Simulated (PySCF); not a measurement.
# The cost of calculations on C12H19NO2

C12H19NO2 (SMILES C=C1C(=C)C(C)(C)N(OC(C)=O)C1(C)C) has 34 atoms, and is taken here as neutral and with spin multiplicity 1. An NMR calculation at the B3LYP/pcSseg-1 level (350 basis functions) needed 4.3 min in PySCF, on 1 thread of an AMD EPYC 9R14 (Zen 4).

Neighbour distances include: N–O 1.43 Å, C–O 1.20 to 1.34 Å, C–N 1.46 Å, C–C 1.33 to 1.54 Å. NMR calculations, run with PySCF 2.14.0 (with in-house routines). Settings: pcSseg-1 (350 functions); density fitting. Hardware for each run: 1 thread of an AMD EPYC 9R14 (Zen 4).
- PBE: 6.8 min; mean C shielding 99.4 ppm, mean H shielding 29.31 ppm, HOMO–LUMO gap 2.82 eV
- B3LYP: 4.3 min; mean C shielding 97.8 ppm, mean H shielding 29.52 ppm, HOMO–LUMO gap 4.79 eV
- PBE0 (also fields on a grid): 8.0 min; mean C shielding 103.6 ppm, mean H shielding 29.39 ppm, HOMO–LUMO gap 5.20 eV

No ratio to PBE is drawn for B3LYP or PBE0, because of different settings or possibly different loads on the hosts. A busy host probably lengthened the runs of PBE, B3LYP and PBE0.

Times are wall-clock times, each measured once on a shared host, where other jobs can slow it. Results belong to these settings; their convergence is not shown here.
